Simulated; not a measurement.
# Be2IrCu at 2 levels of theory: results, times and hardware

The system is a crystal of composition Be2IrCu. A relaxation of cell and atoms at the r²SCAN level (4 atoms, 14×14×14 k mesh) needed 40 s, on 1 thread of an Arm Neoverse V2. Every run below took under a minute.

Starting cell: 4 atoms, space group Fm-3m, edges of 3.891 Å, angles of 60°, 10.41 Å³ per atom. Relaxations of cell and atoms, computed with an electronic-structure code. Settings: a 14×14×14 k mesh; no spin polarisation.
- PBE (plane waves to 420 eV with PAW): 19 s on 1 thread of an Arm Neoverse V1; relaxed volume 10.41 Å³/atom, no gap
- r²SCAN (plane waves to 500 eV with PAW): 40 s on 1 thread of an Arm Neoverse V2; relaxed volume 10.20 Å³/atom, no gap

No ratio is drawn from the two times, since the runs differ in hardware and settings.

The r²SCAN run was launched with `dft run input.yaml --threads 1 --pin off --max-ram 2560MiB --backend cpu --events-out ev --progress --plain --runs-dir out`.

Times are wall-clock times, each measured once on a shared host, where other jobs can slow it. The times of the program are those of a development build of December 2026. Results belong to these settings; their convergence is not shown here.
